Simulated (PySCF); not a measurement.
# Timings for C3HClO: mPW1PW91 and PBE0

C3HClO (SMILES C#CC(=O)Cl) has 6 atoms, and is taken here as neutral and with spin multiplicity 1. An NMR calculation at the PBE0/pcSseg-1 level (97 basis functions) needed 3.6 s in PySCF, on 1 thread of an Arm Neoverse V1.

Neighbour distances: C–Cl 1.77 Å, C–O 1.19 Å, C–C 1.21 to 1.44 Å, C–H 1.08 Å. NMR calculations, run with PySCF 2.14.0 (with in-house routines). Settings: density fitting. Hardware for each run: 1 thread of an Arm Neoverse V1.

| Method | Basis | Mean C shielding (ppm) | Mean H shielding (ppm) | HOMO–LUMO gap (eV) | Wall time | Notes |
| --- | --- | --- | --- | --- | --- | --- |
| PBE0 | pcSseg-1 (97 functions) | 73.1 | 26.93 | 6.38 | 3.6 s | continuum solvent, water |
| mPW1PW91 | pcSseg-2 (201 functions) | 71.9 | 28.00 | 6.31 | 11 s |  |

No cost ratio is given, since the runs differ in settings.

Each time is the wall time of a single run on a host shared with other jobs, which makes it rough. Results belong to these settings; their convergence is not shown here.
